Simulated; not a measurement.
# How long does CCSD(T) take for C2HOS?

C2HOS has 5 atoms, and is taken here with a charge of −1 and with spin multiplicity 1. A run at the CCSD(T)/def2-TZVPPD level (182 basis functions) finished in 57 s, on 2 threads of an Arm Neoverse V1. Every run below took under a minute.

Neighbour distances: C–S 1.77 Å, C–O 1.18 to 1.38 Å, S–H 1.38 Å. Single points, run with an electronic-structure code. Settings: def2-TZVPPD (182 functions). Each run used 2 threads of an Arm Neoverse V1.
- PBE-D4: 1.9 s; energy −549.78982 hartree
- r²SCAN-D4: 4.1 s; energy −550.00898 hartree
- B3LYP-D4: 2.8 s; energy −550.14049 hartree
- PBE0-D4: 2.6 s; energy −549.79770 hartree, HOMO–LUMO gap 3.19 eV
- ωB97M-V: 9.5 s; energy −550.03588 hartree
- CCSD(T) (8 frozen orbitals): 57 s; energy −549.34137 hartree, correlation energy −0.80897 hartree

On like hardware and at like settings, r²SCAN-D4 took about 2.2 times as long as PBE-D4, ωB97M-V about 5.1 times and CCSD(T) about 31 times. The highest filled level lies above zero in at least one run, where the extra charge is then held only by the finite basis.

The CCSD(T) run was launched with `dft run in.yaml --threads 2 --pin off --events-out ev --progress --plain --max-ram 4352MiB`.

Each time is the wall time of a single run on a host shared with other jobs, which makes it rough. The times of the program are those of a development build of December 2026. Unless noted, its times include a search for a lower state from other starts. The results hold for the settings shown, and need not be converged.
